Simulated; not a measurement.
# SiNH4O2Cl at 2 levels of theory: results, times and hardware

SiNH4O2Cl (SMILES NO.O=[SiH]Cl) has 9 atoms, and is taken here as neutral and with spin multiplicity 1. A run at the r²SCAN-D4/def2-SVP level (98 basis functions) took 1.7 s, on 2 threads of an Arm Neoverse V1. Every run below took under ten seconds.

Neighbour distances include: Si–Cl 1.99 Å, Si–O 1.51 Å, N–O 1.41 Å, Si–H 1.44 Å. No bond of normal length joins SiHOCl and NH3O, which come within 1.96 Å. Single points, computed with an electronic-structure code. Each one ran with 2 threads of an Arm Neoverse V1.
- r²SCAN-D4 (def2-SVP, 98 functions; no search from other starts): 1.7 s; energy −956.71145 hartree
- HF (STO-3G, 37 functions): 0.14 s; energy −943.83464 hartree

No ratio is drawn from the two times, since the runs differ in settings.

The r²SCAN-D4/def2-SVP run was launched with `dft run input.yaml --threads 2 --pin off --max-ram 4350MiB --events-out events.jsonl --progress --plain --runs-dir runs`.

Times are wall-clock times, each measured once on a shared host, where other jobs can slow it. The times of the program are those of a development build of December 2026. Unless noted, its times include a search for a lower state from other starts. Results belong to these settings; their convergence is not shown here.
